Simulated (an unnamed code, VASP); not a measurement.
# Timings for GeSi3: PBE, HSE06 and more

The system is a crystal of composition GeSi3. A run at the HSE06 level (4 atoms, 6×6×4 k mesh) needed 30 s in the unnamed code, on 4 threads of an Intel Xeon 6975P-C (Granite Rapids).

Cell: 4 atoms, space group P3m1, edges of 3.862, 3.862 and 6.382 Å, angles of 90°, 90° and 120°, 20.61 Å³ per atom. Single points with forces and stress, run with the unnamed code. Settings: no spin polarisation.

| Method | Basis | k mesh | Gap (eV) | Pressure (GPa) | Largest force (eV/Å) | Wall time | Hardware | Notes |
| --- | --- | --- | --- | --- | --- | --- | --- | --- |
| PBEsol | PAW (an earlier set), 420 eV | 6×6×4 | 0.28 | 0.0 | 0.012 | 2.5 s | 3 threads, Intel Xeon at 2.3 GHz |  |
| r²SCAN | PAW (an earlier set), 500 eV | 12×12×6 | 0.58 | 0.5 | 0.031 | 15 s | 2 threads, AMD EPYC 7R43 (Zen 3) |  |
| HSE06 | PAW (an earlier set), 420 eV | 6×6×4 | 0.92 | 0.5 | 0.019 | 30 s | 4 threads, Intel Xeon 6975P-C (Granite Rapids) | also bands on a path and fields on a grid |

No ratio to PBEsol is drawn for r²SCAN or HSE06, since the runs differ in hardware and settings. The gap is 0.64 eV wider with HSE06 than with PBEsol.

Starting cell: 4 atoms, space group P3m1, edges of 3.862, 3.862 and 6.385 Å, angles of 90°, 90° and 120°, 20.62 Å³ per atom. Relaxations of cell and atoms, computed with VASP 6.6.1. Settings: no spin polarisation. Each run used 1 MPI rank on an Intel Xeon.

| Method | Basis | k mesh | Relaxed volume (Å³/atom) | Gap (eV) |
| --- | --- | --- | --- | --- |
| PBE | PAW (Ge_d, Si), 500 eV | 12×12×6 | 21.12 | 0.43 |
| r²SCAN | PAW (Ge_d, Si), 550 eV | 9×9×4 | 20.69 | 0.63 |

The HSE06 run was launched with `dft run input.yaml --threads 4 --pin off --max-ram 10240MiB --backend cpu --events-out ev --progress --plain --runs-dir out`.

Times are wall-clock times, each measured once on a shared host, where other jobs can slow it. The times of the unnamed code are those of a development build of December 2026. Gaps are read on the k mesh, which can miss the band edges. Results belong to these settings; their convergence is not shown here.
